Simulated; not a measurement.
# The cost of calculations on SnNHO

SnNHO (SMILES [O-][N+]#[SnH]) has 4 atoms, and is taken here as neutral and with spin multiplicity 1. A run at the r²SCAN-D4/def2-SVP level (59 basis functions) needed 0.69 s, on 1 thread of an Intel Xeon 6975P-C (Granite Rapids). Every run below took under ten seconds.

Neighbour distances: Sn–N 1.92 Å, N–O 1.20 Å, Sn–H 1.80 Å. Single points, computed with an electronic-structure code. Each run used 1 thread of an Intel Xeon 6975P-C (Granite Rapids).

| Method | Basis | Energy (hartree) | HOMO–LUMO gap (eV) | Wall time | Notes |
| --- | --- | --- | --- | --- | --- |
| r²SCAN-D4 | def2-SVP (59 functions) | −344.68067 | 1.15 | 0.69 s | no search from other starts; core potential |
| HF | STO-3G (38 functions) | −6091.33283 | – | 0.28 s |  |

No cost ratio is given, since the runs differ in settings.

The r²SCAN-D4/def2-SVP run was launched with `dft run input.yaml --threads 1 --pin off --max-ram 2610MiB --events-out events.jsonl --progress --plain --runs-dir runs`.

Each time is the wall time of a single run on a host shared with other jobs, which makes it rough. The program was a development build of December 2026, and later builds may differ in speed. Unless noted, its times include a search for a lower state from other starts. The results hold for the settings shown, and need not be converged.
